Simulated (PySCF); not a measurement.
# C4H5AlS at 3 levels of theory: results, times and hardware

C4H5AlS (SMILES [AlH2][c]1cccs1) has 11 atoms, and is taken here as neutral and with spin multiplicity 1. An NMR calculation at the PBE0/pcSseg-2 level (300 basis functions) finished in 80 s in PySCF, on 1 thread of an Arm Neoverse N1. Every run below took under five minutes.

Neighbour distances include: C–S 1.71 to 1.73 Å, Al–C 1.93 Å, C–C 1.37 to 1.42 Å, Al–H 1.59 Å. NMR calculations, computed with PySCF 2.14.0 (with in-house routines). Settings: pcSseg-2 (300 functions); density fitting. Each one ran with 1 thread of an Arm Neoverse N1.
- BHandHLYP: 75 s; mean C shielding 32.9 ppm, mean H shielding 24.73 ppm, HOMO–LUMO gap 6.89 eV
- LC-ωPBE: 2.0 min; mean C shielding 33.2 ppm, mean H shielding 24.51 ppm, HOMO–LUMO gap 9.76 eV
- PBE0: 80 s; mean C shielding 35.7 ppm, mean H shielding 24.41 ppm, HOMO–LUMO gap 5.35 eV

Each time is the wall time of a single run on a host shared with other jobs, which makes it rough. The results hold for the settings shown, and need not be converged.
